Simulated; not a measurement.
# What HF and r²SCAN cost for CH2F2OS

CH2F2OS (SMILES FS1(F)CO1) has 7 atoms, and is taken here as neutral and with spin multiplicity 1. A run at the r²SCAN-D4/def2-SVP level (84 basis functions) took 2.9 s, on 1 thread of an AMD EPYC (Zen 3). Every run below took under ten seconds.

Neighbour distances include: S–F 1.73 Å, S–O 1.59 Å, C–S 1.75 Å, C–O 1.42 Å. Single points, run with an electronic-structure code. Each run used 1 thread of an AMD EPYC (Zen 3).

| Method | Basis | Energy (hartree) | Wall time | Notes |
| --- | --- | --- | --- | --- |
| r²SCAN-D4 | def2-SVP (84 functions) | −711.74264 | 2.9 s | no search from other starts |
| HF | STO-3G (31 functions) | −701.28919 | 0.55 s |  |

No ratio is drawn from the two times, since the runs differ in settings.

The r²SCAN-D4/def2-SVP run was launched with `dft run input.yaml --threads 1 --pin off --max-ram 2610MiB --events-out events.jsonl --progress --plain --runs-dir runs`.

Each time is the wall time of a single run on a host shared with other jobs, which makes it rough. The times of the program are those of a development build of December 2026. Unless noted, its times include a search for a lower state from other starts. Results belong to these settings; their convergence is not shown here.
